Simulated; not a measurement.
C2HBSi at 2 levels of theory: results, times and hardware

C2HBSi (SMILES [Si]=C1B=C1) has 5 atoms, and is taken here as neutral and with spin multiplicity 1. A run at the r²SCAN-D4/def2-SVP level (65 basis functions) needed 3.9 s, on 1 thread of an Intel Xeon at 2.5 GHz (Skylake/Cascade Lake). Every run below took under ten seconds.

Neighbour distances: Si–C 1.81 Å, C–C 1.39 Å, B–C 1.46 to 1.54 Å, C–H 1.08 Å. Single points, run with an electronic-structure code. Each run used 1 thread of an Intel Xeon at 2.5 GHz (Skylake/Cascade Lake).

Method     Basis                    Energy (hartree)  Wall time  Notes
r²SCAN-D4  def2-SVP (65 functions)  −390.66033        3.9 s      no search from other starts
HF         STO-3G (25 functions)    −385.02167        0.43 s

No cost ratio is given, since the runs differ in settings.

The r²SCAN-D4/def2-SVP run was launched with:
    dft run input.yaml --threads 1 --pin off --max-ram 2610MiB --events-out events.jsonl --progress --plain --runs-dir runs

Each time is the wall time of a single run on a shared host, where other jobs can slow it. The times of the program are those of a development build of December 2026. Unless noted, its times include a search for a lower state from other starts. Results belong to these settings; their convergence is not shown here.
